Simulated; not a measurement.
# Timings for CH4FNO: PBE, CCSD(T) and more

CH4FNO has 8 atoms, and is taken here as neutral and with spin multiplicity 1. A run at the CCSD(T)/def2-TZVPP level (180 basis functions) needed 17 s, on 2 threads of an Intel Xeon 6975P-C (Granite Rapids). Every run below took under a minute.

Neighbour distances include: C–O 1.22 Å, C–N 1.33 Å, F–H 0.96 Å, N–H 1.00 to 1.01 Å. No bond of normal length joins HF and CH3NO, which come within 1.57 Å. Single points, run with an electronic-structure code. Each run used 2 threads of an Intel Xeon 6975P-C (Granite Rapids).

| Method | Basis | Energy (hartree) | Correlation energy (hartree) | HOMO–LUMO gap (eV) | Wall time | Notes |
| --- | --- | --- | --- | --- | --- | --- |
| LDA | def2-TZVPP (180 functions) | −268.49705 | – | – | 0.55 s |  |
| PBE-D4 | def2-TZVPP (180 functions) | −270.19935 | – | – | 0.85 s |  |
| B97M-V | def2-TZVPP (180 functions) | −270.40812 | – | – | 2.8 s |  |
| r²SCAN-D4 | def2-TZVPP (180 functions) | −270.35083 | – | – | 1.4 s |  |
| HF | STO-3G (24 functions) | −265.26880 | – | – | 0.10 s |  |
| B3LYP-D4 | def2-TZVPP (180 functions) | −270.49356 | – | – | 1.1 s |  |
| PBE0-D4 | def2-TZVPP (180 functions) | −270.19853 | – | 8.44 | 1.1 s |  |
| ωB97M-V | def2-TZVPP (180 functions) | −270.39244 | – | – | 2.8 s |  |
| B2PLYP | def2-TZVPP (180 functions) | −270.30400 | – | – | 2.1 s | 4 frozen orbitals |
| MP2 | def2-QZVPP (348 functions) | −270.05163 | −0.94977 | – | 8.5 s | 4 frozen orbitals |
| RPA@PBE | def2-TZVPP (180 functions) | −270.39277 | −1.35255 | – | 2.1 s | 4 frozen orbitals |
| CCSD(T) | def2-TZVPP (180 functions) | −270.01331 | −0.92381 | – | 17 s | 4 frozen orbitals |

At the same numerical settings on the same kind of machine, B2PLYP/def2-TZVPP took about 0.77 times as long as B97M-V/def2-TZVPP, RPA@PBE/def2-TZVPP about 0.73 times and CCSD(T)/def2-TZVPP about 5.9 times. A ratio under one can come from fewer iterations or a quieter host. No ratio to B97M-V/def2-TZVPP is drawn for MP2/def2-QZVPP, since the runs differ in settings.

The CCSD(T)/def2-TZVPP run was launched with `dft run in.yaml --threads 2 --pin off --events-out ev --progress --plain --max-ram 4352MiB`.

Each time is the wall time of a single run on a shared host, where other jobs can slow it. The program was a development build of December 2026, and later builds may differ in speed. Unless noted, its times include a search for a lower state from other starts. Results belong to these settings; their convergence is not shown here.
